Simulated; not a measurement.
# CoC64: results and run times by method

The system is a supercell of composition CoC64 with a charge of +2 per cell. A run at the HSE06 level (65 atoms, 1×1×1 k mesh) finished in 25 s, on one NVIDIA H100 GPU and 2 threads of an AMD EPYC 7R13 (Zen 3). Every run below took under a minute.

Cell: 65 atoms, edges of 7.108 Å, angles of 90°, 5.52 Å³ per atom. Single points with forces, populations and analysis of states, computed with an electronic-structure code. Settings: spin-polarised. Each one ran with one NVIDIA H100 GPU and 2 threads of an AMD EPYC 7R13 (Zen 3).
- PBE (plane waves to 420 eV with PAW; 1×1×1 shifted mesh; symmetry off): 5.6 s; gap 0.69 eV, largest force 0.144 eV/Å, net moment 1.00 μB
- PBEsol (plane waves to 420 eV with PAW; 1×1×1 mesh): 4.9 s; gap 0.47 eV, largest force 0.932 eV/Å, net moment 1.00 μB
- r²SCAN (plane waves to 500 eV with PAW; 1×1×1 shifted mesh; symmetry off): 9.9 s; gap 0.93 eV, largest force 0.267 eV/Å, net moment 1.00 μB
- HSE06 (plane waves to 420 eV with PAW; 1×1×1 mesh): 25 s; largest force 0.800 eV/Å

No ratio to PBE is drawn for r²SCAN or HSE06, since the runs differ in settings. At one k point in this cell, the results of HSE06 may be off.

The HSE06 run was launched with `dft run in.yaml --threads 2 --pin off --max-ram 20900MiB --runs-dir r --events-out ev --progress --plain --backend cuda --devices 0, --max-vram 18GiB`.

Times are wall-clock times, each measured once on a shared host, where other jobs can slow it. Other jobs may have used the GPU too. The times of the program are those of a development build of December 2026. With spin, its times can include a search for a lower state. Gaps lie between the cell's highest filled and lowest empty level on the k mesh. The 1×1×1 mesh is coarse, and a denser one would cost more. Results belong to these settings; their convergence is not shown here.
